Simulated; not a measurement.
Ge5H3: results and run times by method

Ge5H3 has 8 atoms, and is taken here with a charge of +1 and with spin multiplicity 1. A run at the PBE0-D4/def2-TZVP level (258 basis functions) needed 19 s, on 4 threads of an Intel Xeon at 2.5 GHz. Every run below took under a minute.

Neighbour distances: Ge–Ge 2.43 to 2.90 Å, Ge–H 1.57 to 1.78 Å. Single points, run with an electronic-structure code. Settings: def2-TZVP (258 functions); no search from other starts. Hardware for each run: 4 threads of an Intel Xeon at 2.5 GHz.

Method   Energy (hartree)  HOMO–LUMO gap (eV)  Wall time  Notes
PBE-D4   −10385.06247      1.11                6.0 s      started from an earlier run
HF       −10378.29252      6.13                20 s       started from an earlier run
PBE0-D4  −10385.29994      2.36                19 s

No ratio to PBE-D4 is drawn for PBE0-D4, since the runs differ in settings.

The PBE0-D4 run was launched with:
    dft run in.yaml --threads 4 --pin off --events-out ev --progress --plain --max-ram 4787MiB

Each time is the wall time of a single run on a shared host, where other jobs can slow it. The times of the program are those of a development build of December 2026. The results hold for the settings shown, and need not be converged.
